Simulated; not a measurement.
# What PBEsol and r²SCAN cost for Cs3LiCl4

The system is a crystal of composition Cs3LiCl4. A relaxation of cell and atoms at the r²SCAN+rVV10 level (8 atoms, 4×4×4 k mesh) finished in 17 s, on 4 threads of an Arm Neoverse V2. Every run below took under a minute.

Starting cell: 8 atoms, space group I-43m, edges of 7.003 Å, angles of 109.5°, 33.05 Å³ per atom. Relaxation of cell and atoms, computed with an electronic-structure code. Settings: plane waves to 500 eV with PAW; a 4×4×4 k mesh; no spin polarisation. r²SCAN+rVV10 took 17 s on 4 threads of an Arm Neoverse V2. Result: relaxed volume 33.16 Å³/atom, gap 5.76 eV.

Starting cell: 8 atoms, space group I-43m, edges of 7.212 Å, angles of 109.5°, 36.10 Å³ per atom. Relaxation of cell and atoms, computed with an electronic-structure code. Settings: plane waves to 420 eV with PAW; a 4×4×4 k mesh; no spin polarisation. PBEsol took 6.5 s on 4 threads of an Arm Neoverse V2. Result: relaxed volume 33.05 Å³/atom, gap 4.96 eV.

The r²SCAN+rVV10 run was launched with `dft run input.yaml --threads 4 --pin off --max-ram 4608MiB --backend cpu --events-out ev --progress --plain --runs-dir out`.

Each time is the wall time of a single run on a host shared with other jobs, which makes it rough. The program was a development build of December 2026, and later builds may differ in speed. Gaps are read on the k mesh, which can miss the band edges. Results belong to these settings; their convergence is not shown here.
